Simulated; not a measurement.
# What PBE and PBE0 cost for Li5Al3

Li5Al3 has 8 atoms, and is taken here with a charge of +1 and with spin multiplicity 2. A run at the PBE0-D4/def2-TZVP level (181 basis functions) took 8.5 s, on 4 threads of an Arm Neoverse V2, building on an earlier run.

Neighbour distances: Al–Al 2.56 to 2.66 Å, Li–Al 2.55 to 2.74 Å, Li–Li 2.95 Å. Single points, computed with an electronic-structure code. Settings: def2-TZVP (181 functions); unrestricted; no search from other starts; started from an earlier run. Each run used 4 threads of an Arm Neoverse V2.

| Method | Energy (hartree) | Wall time |
| --- | --- | --- |
| PBE-D4 | −764.27631 | 4.0 s |
| r²SCAN-D4 | −764.67789 | 23 s |
| PBE0-D4 | −764.35418 | 8.5 s |

No ratio to PBE-D4 is drawn for r²SCAN-D4 or PBE0-D4, because of a start from an earlier run.

The PBE0-D4 run was launched with `dft run in.yaml --threads 4 --pin off --events-out ev --progress --plain --max-ram 3916MiB`.

Each time is the wall time of a single run on a host shared with other jobs, which makes it rough. The program was a development build of December 2026, and later builds may differ in speed. Results belong to these settings; their convergence is not shown here.
